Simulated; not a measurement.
C4H9ClSi: results and run times by method

C4H9ClSi (SMILES C=C[SiH](C)CCl) has 15 atoms, and is taken here as neutral and with spin multiplicity 1. A run at the CCSD(T)/def2-SVP level (137 basis functions) took 61 s, on 2 threads of an AMD EPYC (Zen 3). Every run below took under five minutes.

Neighbour distances include: C–Cl 1.79 Å, Si–C 1.87 to 1.90 Å, C–C 1.34 Å, Si–H 1.50 Å. Single points, run with an electronic-structure code. Hardware for each run: 2 threads of an AMD EPYC (Zen 3).

Method   Basis                       Energy (hartree)  Correlation energy (hartree)  Wall time  Notes
MP2      def2-TZVPP (334 functions)  −906.21229        −0.98839                      34 s       14 frozen orbitals
CCSD(T)  def2-SVP (137 functions)    −905.67523        −0.88818                      61 s       14 frozen orbitals

No cost ratio is given, since the runs differ in settings.

Another geometry was used too. Neighbour distances include: C–Cl 1.79 Å, Si–C 1.89 to 1.92 Å, C–C 1.32 Å, Si–H 1.47 Å. Single point, computed with an electronic-structure code. Settings: def2-SVP (137 functions); no search from other starts. r²SCAN-D4 took 6.0 s on 2 threads of an AMD EPYC (Zen 3). Result: energy −907.01705 hartree, HOMO–LUMO gap 5.35 eV.

The CCSD(T)/def2-SVP run was launched with:
    dft run input.yaml --threads 2 --pin off --max-ram 5220MiB --events-out events.jsonl --progress --plain --runs-dir runs

Each time is the wall time of a single run on a host shared with other jobs, which makes it rough. The times of the program are those of a development build of December 2026. Unless noted, its times include a search for a lower state from other starts. The results hold for the settings shown, and need not be converged.
